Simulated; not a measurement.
# C5H14Si: results and run times by method

C5H14Si (SMILES CC[SiH2]C(C)C) has 20 atoms, and is taken here as neutral and with spin multiplicity 1. A run at the r²SCAN-D4/def2-SVP level (158 basis functions) needed 2.2 s, on 4 threads of an Arm Neoverse V1. Every run below took under ten seconds.

Neighbour distances: Si–C 1.90 to 1.91 Å, C–C 1.53 Å, Si–H 1.47 Å, C–H 1.09 to 1.10 Å. Single points, run with an electronic-structure code. Each one ran with 4 threads of an Arm Neoverse V1.
- r²SCAN-D4 (def2-SVP, 158 functions; no search from other starts): 2.2 s; energy −488.06741 hartree
- HF (STO-3G, 48 functions): 0.20 s; energy −480.83210 hartree

No ratio is drawn from the two times, since the runs differ in settings.

The r²SCAN-D4/def2-SVP run was launched with `dft run input.yaml --threads 4 --pin off --max-ram 7830MiB --events-out events.jsonl --progress --plain --runs-dir runs`.

Times are wall-clock times, each measured once on a host shared with other jobs, which makes it rough. The times of the program are those of a development build of December 2026. Unless noted, its times include a search for a lower state from other starts. Results belong to these settings; their convergence is not shown here.
